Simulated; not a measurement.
Si2OBrF at 2 levels of theory: results, times and hardware

Si2OBrF (SMILES O=[Si]=[Si](F)Br) has 5 atoms, and is taken here as neutral and with spin multiplicity 1. A run at the r²SCAN-D4/def2-SVP level (96 basis functions) took 6.9 s, on 1 thread of an AMD EPYC (Zen 3). Every run below took under ten seconds.

Neighbour distances: Si–Br 2.28 Å, Si–Si 2.27 Å, Si–F 1.63 Å, Si–O 1.50 Å. Single points, run with an electronic-structure code. Each one ran with 1 thread of an AMD EPYC (Zen 3).

Method     Basis                    Energy (hartree)  HOMO–LUMO gap (eV)  Wall time  Notes
r²SCAN-D4  def2-SVP (96 functions)  −3327.49147       2.39                6.9 s      no search from other starts
HF         STO-3G (46 functions)    −3287.72646       –                   1.2 s

No cost ratio is given, since the runs differ in settings.

The r²SCAN-D4/def2-SVP run was launched with:
    dft run input.yaml --threads 1 --pin off --max-ram 2610MiB --events-out events.jsonl --progress --plain --runs-dir runs

Times are wall-clock times, each measured once on a shared host, where other jobs can slow it. The program was a development build of December 2026, and later builds may differ in speed. Unless noted, its times include a search for a lower state from other starts. The results hold for the settings shown, and need not be converged.
